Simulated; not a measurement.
What HF and r²SCAN cost for C3H5ClNa

C3H5ClNa (SMILES C[CH]1[CH]2[Cl]->[Na]12) has 10 atoms, and is taken here as neutral and with spin multiplicity 2. A run at the r²SCAN-D4/def2-SVP level (100 basis functions) needed 6.6 s, on 2 threads of an Intel Xeon at 2.5 GHz (Skylake/Cascade Lake). Every run below took under ten seconds.

Neighbour distances include: Na–Cl 2.74 Å, C–Cl 1.73 Å, Na–C 2.63 to 2.78 Å, C–C 1.38 to 1.51 Å. Single points, computed with an electronic-structure code. Settings: unrestricted. Hardware for each run: 2 threads of an Intel Xeon at 2.5 GHz (Skylake/Cascade Lake).

Method     Basis                     Energy (hartree)  Wall time  Notes
r²SCAN-D4  def2-SVP (100 functions)  −739.35107        6.6 s      no search from other starts
HF         STO-3G (38 functions)     −729.45468        0.92 s

No ratio is drawn from the two times, since the runs differ in settings.

The r²SCAN-D4/def2-SVP run was launched with:
    dft run input.yaml --threads 2 --pin off --max-ram 4350MiB --events-out events.jsonl --progress --plain --runs-dir runs

Each time is the wall time of a single run on a shared host, where other jobs can slow it. The program was a development build of December 2026, and later builds may differ in speed. Unless noted, its times include a search for a lower state from other starts. Results belong to these settings; their convergence is not shown here.
